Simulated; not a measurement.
# C2H9AlO2 at 12 levels of theory: results, times and hardware

C2H9AlO2 has 14 atoms, and is taken here as neutral and with spin multiplicity 1. A run at the CCSD(T)/def2-TZVPP level (292 basis functions) needed 3.1 min, on 8 threads of an Intel Xeon at 2.5 GHz. Every run below took under five minutes.

Neighbour distances: Al–O 1.75 to 2.02 Å, Al–C 1.96 Å, O–H 0.95 to 0.98 Å, C–H 1.09 to 1.10 Å. The geometry need not be a minimum. Single points, computed with an electronic-structure code. Each run used 8 threads of an Intel Xeon at 2.5 GHz.

| Method | Basis | Energy (hartree) | Correlation energy (hartree) | HOMO–LUMO gap (eV) | Wall time | Notes |
| --- | --- | --- | --- | --- | --- | --- |
| LDA | def2-TZVPP (292 functions) | −471.79838 | – | – | 2.7 s |  |
| PBE-D4 | def2-TZVPP (292 functions) | −474.30582 | – | – | 3.5 s |  |
| B97M-V | def2-TZVPP (292 functions) | −474.61625 | – | – | 11 s |  |
| r²SCAN-D4 | def2-TZVPP (292 functions) | −474.57077 | – | – | 6.5 s |  |
| HF | STO-3G (38 functions) | −466.83087 | – | – | 0.72 s |  |
| B3LYP-D4 | def2-TZVPP (292 functions) | −474.76752 | – | – | 4.4 s |  |
| PBE0-D4 | def2-TZVPP (292 functions) | −474.34696 | – | 7.05 | 5.5 s |  |
| ωB97M-V | def2-TZVPP (292 functions) | −474.60111 | – | – | 12 s |  |
| B2PLYP | def2-TZVPP (292 functions) | −474.42687 | – | – | 11 s | 9 frozen orbitals |
| MP2 | def2-QZVPP (568 functions) | −473.86729 | −1.02209 | – | 50 s | 9 frozen orbitals |
| RPA@PBE | def2-TZVPP (292 functions) | −474.31870 | −1.54497 | – | 11 s | 9 frozen orbitals |
| CCSD(T) | def2-TZVPP (292 functions) | −473.85419 | −1.02763 | – | 3.1 min | 9 frozen orbitals |

On like hardware and at like settings, B2PLYP/def2-TZVPP took about 3.0 times as long as PBE-D4/def2-TZVPP, RPA@PBE/def2-TZVPP about 3.1 times and CCSD(T)/def2-TZVPP about 53 times. No ratio to PBE-D4/def2-TZVPP is drawn for MP2/def2-QZVPP, since the runs differ in settings.

The CCSD(T)/def2-TZVPP run was launched with `dft run in.yaml --threads 8 --pin off --events-out ev --progress --plain --max-ram 19148MiB`.

Each time is the wall time of a single run on a host shared with other jobs, which makes it rough. The times of the program are those of a development build of December 2026. Unless noted, its times include a search for a lower state from other starts. Results belong to these settings; their convergence is not shown here.
